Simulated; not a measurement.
# MgAl48N48 at 3 levels of theory: results, times and hardware

The system is a supercell of composition MgAl48N48 with a charge of +2 per cell. A run at the r²SCAN level (97 atoms, 1×1×1 shifted k mesh) finished in 6.3 s, on one NVIDIA H100 GPU and 4 threads of an AMD EPYC 7R13 (Zen 3). Every run below took under ten seconds.

Cell: 97 atoms, edges of 9.341, 10.787 and 9.967 Å, angles of 90°, 10.35 Å³ per atom. Single points with forces and populations, run with an electronic-structure code. Settings: no spin polarisation. Each run used one NVIDIA H100 GPU and 4 threads of an AMD EPYC 7R13 (Zen 3).

| Method | Basis | k mesh | Gap (eV) | Largest force (eV/Å) | Wall time | Notes |
| --- | --- | --- | --- | --- | --- | --- |
| PBE | PAW, 420 eV | 1×1×1 shifted | 4.95 | 0.055 | 3.8 s | symmetry off; also analysis of states |
| PBEsol | PAW, 420 eV | 2×2×2 shifted | 4.87 | 0.004 | 4.6 s |  |
| r²SCAN | PAW, 500 eV | 1×1×1 shifted | 5.59 | 0.155 | 6.3 s | symmetry off; also analysis of states |

No ratio to PBE is drawn for r²SCAN, since the runs differ in settings.

The r²SCAN run was launched with `dft run in.yaml --threads 4 --pin off --max-ram 42750MiB --runs-dir r --events-out ev --progress --plain --backend cuda --devices 0, --max-vram 37GiB`.

Each time is the wall time of a single run on a host shared with other jobs, which makes it rough. Other jobs may have used the GPU too. The program was a development build of December 2026, and later builds may differ in speed. Gaps lie between the cell's highest filled and lowest empty level on the k mesh. The results hold for the settings shown, and need not be converged.
